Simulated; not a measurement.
# CZn at 11 levels of theory: results, times and hardware

CZn has 2 atoms, and is taken here with a charge of +1 and with spin multiplicity 2. A run at the CCSDT(Q)/def2-SVP level (45 basis functions) took 28 s, on one NVIDIA H100 GPU and 2 threads of an AMD EPYC 7R13 (Zen 3).

Neighbour distances: Zn–C 1.95 Å. Single points, run with an electronic-structure code. Settings: def2-SVP (45 functions); unrestricted.

| Method | Energy (hartree) | Correlation energy (hartree) | Wall time | Hardware | Notes |
| --- | --- | --- | --- | --- | --- |
| LDA | −1813.38448 | – | 3.0 s | 1 thread, AMD EPYC 7R13 (Zen 3) |  |
| PBE | −1816.34564 | – | 8.5 s | 1 thread, AMD EPYC 7R13 (Zen 3) |  |
| r²SCAN | −1816.62902 | – | 17 s | 1 thread, AMD EPYC 7R13 (Zen 3) |  |
| HF | −1814.92899 | – | 3.5 s | 1 thread, AMD EPYC 7R13 (Zen 3) |  |
| B3LYP | −1816.72038 | – | 4.9 s | 1 thread, AMD EPYC 7R13 (Zen 3) |  |
| PBE0 | −1816.37197 | – | 3.9 s | 1 thread, AMD EPYC 7R13 (Zen 3) |  |
| ωB97M-V | −1816.55964 | – | 8.0 s | 1 thread, AMD EPYC 7R13 (Zen 3) |  |
| B2PLYP | −1816.29588 | – | 8.5 s | 1 thread, AMD EPYC 7R13 (Zen 3) | 10 frozen orbitals |
| RPA@PBE | −1815.40617 | −0.51701 | 9.5 s | 1 thread, AMD EPYC 7R13 (Zen 3) | 10 frozen orbitals |
| CCSD(T) | −1815.28377 | −0.35478 | 17 s | 1 thread, AMD EPYC 7R13 (Zen 3) | 10 frozen orbitals |
| CCSDT(Q) | −1815.28490 | −0.35590 | 28 s | 1 × NVIDIA H100 + 2 threads, AMD EPYC 7R13 (Zen 3) | 10 frozen orbitals |

No ratio to PBE is drawn for the higher levels, because of different hardware or searches for a lower state. ⟨S²⟩ of the unrestricted determinant reaches 1.44, against 0.75 for a pure spin state. CCSDT(Q) lies 1.13 millihartree below CCSD(T). The T1 diagnostic reaches 0.081, so coupled cluster is less dependable here than usual. A busy host probably lengthened the run of CCSDT(Q).

The CCSDT(Q) run was launched with `dft run in.yaml --threads 2 --pin off --events-out ev --progress --plain --max-ram 24576MiB --backend cuda --devices 0, --max-vram 18GiB`.

Times are wall-clock times, each measured once on a host shared with other jobs, which makes it rough. Other jobs may have used the GPU too. The program was a development build of December 2026, and later builds may differ in speed. Unless noted, its times include a search for a lower state from other starts. Results belong to these settings; their convergence is not shown here.
